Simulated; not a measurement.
# What PBE and r²SCAN cost for CsHSO4

The system is a crystal of composition CsHSO4. A run at the r²SCAN level (14 atoms, 4×4×3 k mesh) needed 45 s, on 1 thread of an Arm Neoverse V2. Every run below took under a minute.

Cell: 14 atoms, space group P2_1/m, edges of 5.603, 5.946 and 7.297 Å, angles of 90°, 100.2° and 90°, 17.09 Å³ per atom. Single points with forces, stress, populations and field gradients, run with an electronic-structure code. Settings: a 4×4×3 k mesh; no spin polarisation. Hardware for each run: 1 thread of an Arm Neoverse V2.

| Method | Basis | Gap (eV) | Pressure (GPa) | Largest force (eV/Å) | Wall time | Notes |
| --- | --- | --- | --- | --- | --- | --- |
| PBE | PAW, 420 eV | 5.58 | 0.8 | 0.305 | 22 s | also fields on a grid |
| r²SCAN | PAW, 500 eV | 6.22 | −2.5 | 0.549 | 45 s |  |

No cost ratio is given, since the runs differ in settings.

The r²SCAN run was launched with `dft run input.yaml --threads 1 --pin off --max-ram 2560MiB --backend cpu --events-out ev --progress --plain --runs-dir out`.

Times are wall-clock times, each measured once on a shared host, where other jobs can slow it. The times of the program are those of a development build of December 2026. Gaps are read on the k mesh, which can miss the band edges. Results belong to these settings; their convergence is not shown here.
